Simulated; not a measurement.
# Timings for CH2BNSe: PBE, CCSD(T) and more

CH2BNSe has 6 atoms, and is taken here as neutral and with spin multiplicity 1. A run at the CCSD(T)/def2-TZVPP level (169 basis functions) took 51 s, on 2 threads of an Arm Neoverse V2. Every run below took under a minute.

Neighbour distances: B–Se 2.00 Å, C–N 1.16 Å, B–C 1.52 Å, Se–H 1.47 to 1.52 Å. Single points, run with an electronic-structure code. Settings: def2-TZVPP (169 functions). Each one ran with 2 threads of an Arm Neoverse V2.

| Method | Energy (hartree) | Correlation energy (hartree) | HOMO–LUMO gap (eV) | Wall time | Notes |
| --- | --- | --- | --- | --- | --- |
| PBE-D4 | −2519.86416 | – | – | 2.0 s |  |
| r²SCAN-D4 | −2520.28763 | – | – | 4.1 s |  |
| B3LYP-D4 | −2520.41797 | – | – | 2.5 s |  |
| PBE0-D4 | −2519.93707 | – | 2.96 | 2.2 s |  |
| ωB97M-V | −2520.18779 | – | – | 7.5 s |  |
| CCSD(T) | −2518.67814 | −0.76698 | – | 51 s | 12 frozen orbitals |

On like hardware and at like settings, r²SCAN-D4 took about 2.0 times as long as PBE-D4, ωB97M-V about 3.8 times and CCSD(T) about 26 times.

The CCSD(T) run was launched with `dft run in.yaml --threads 2 --pin off --events-out ev --progress --plain --max-ram 4352MiB`.

Times are wall-clock times, each measured once on a host shared with other jobs, which makes it rough. The times of the program are those of a development build of December 2026. Unless noted, its times include a search for a lower state from other starts. Results belong to these settings; their convergence is not shown here.
